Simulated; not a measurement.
# PbCNH6Cl3: results and run times by method

The system is a crystal of composition PbCNH6Cl3. A run at the HSE06 level (12 atoms, 4×4×4 k mesh) needed 2.0 min, on one NVIDIA H100 GPU and 2 threads of an AMD EPYC 7R13 (Zen 3). Every run below took under five minutes.

Cell: 12 atoms, space group Pm, edges of 5.674, 5.609 and 5.740 Å, angles of 90°, 88° and 90°, 15.21 Å³ per atom. Single points with forces, stress and bands on a path, run with an electronic-structure code. Settings: a 4×4×4 k mesh; no spin polarisation. Hardware for each run: one NVIDIA H100 GPU and 2 threads of an AMD EPYC 7R13 (Zen 3).
- PBE (plane waves to 420 eV with PAW): 24 s; gap 2.51 eV, pressure 2.0 GPa, largest force 0.331 eV/Å
- r²SCAN (plane waves to 500 eV with PAW): 38 s; gap 2.88 eV, pressure 0.6 GPa, largest force 0.054 eV/Å
- HSE06 (plane waves to 420 eV with PAW): 2.0 min; gap 3.24 eV, pressure 0.8 GPa, largest force 0.264 eV/Å
- PBE0 (plane waves to 420 eV with PAW): 1.7 min; gap 3.90 eV, pressure 0.8 GPa, largest force 0.264 eV/Å

No ratio to PBE is drawn for r²SCAN, HSE06 or PBE0, since the runs differ in settings. The gap is 0.73 eV wider with HSE06 than with PBE.

Starting cell: 12 atoms, space group Pm, edges of 5.683, 5.632 and 5.808 Å, angles of 90°, 88.7° and 90°, 15.49 Å³ per atom. Relaxation of cell and atoms, run with an electronic-structure code. Settings: plane waves to 500 eV with PAW; a 4×4×4 k mesh; no spin polarisation. r²SCAN+rVV10 took 58 s on one NVIDIA H100 GPU and 2 threads of an AMD EPYC 7R13 (Zen 3). Result: relaxed volume 15.21 Å³/atom, gap 2.85 eV.

Each time is the wall time of a single run on a host shared with other jobs, which makes it rough. Other jobs may have used the GPU too. The program was a development build of December 2026, and later builds may differ in speed. Gaps are read on the k mesh, which can miss the band edges. Results belong to these settings; their convergence is not shown here.
